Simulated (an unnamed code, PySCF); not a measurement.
What r²SCAN cost for Si2PH6F

Si2PH6F (SMILES FP([SiH3])[SiH3]) has 10 atoms, and is taken here as neutral and with spin multiplicity 1.

Neighbour distances: Si–P 2.25 Å, P–F 1.66 Å, Si–H 1.46 to 1.47 Å. Single points, run with the unnamed code. Each one ran with 2 threads of an Intel Xeon Platinum 8259CL (Cascade Lake).

Method     Basis                    Energy (hartree)  HOMO–LUMO gap (eV)  Wall time  Notes
r²SCAN-D4  def2-SVP (98 functions)  −1023.29506       4.32                1.6 s      no search from other starts
HF         STO-3G (38 functions)    −1009.65744       –                   0.26 s

No ratio is drawn from the two times, since the runs differ in settings.

Another geometry was used too. Neighbour distances: Si–P 2.20 to 2.30 Å, P–F 1.69 Å, Si–H 1.49 to 1.72 Å. TDDFT calculation with polarisability and fields on a grid, computed with PySCF 2.14.0 (with in-house routines). Settings: def2-SVPD (143 functions); density fitting; CAM-B3LYP (5 singlets and 2 triplets). Result: lowest singlet excitation 4.20 eV, HOMO–LUMO gap 7.99 eV.

The r²SCAN-D4/def2-SVP run was launched with:
    dft run input.yaml --threads 2 --pin off --max-ram 4350MiB --events-out events.jsonl --progress --plain --runs-dir runs

Times are wall-clock times, each measured once on a shared host, where other jobs can slow it. The unnamed code was a development build of December 2026, and later builds may differ in speed. Unless noted, its times include a search for a lower state from other starts. The results hold for the settings shown, and need not be converged.
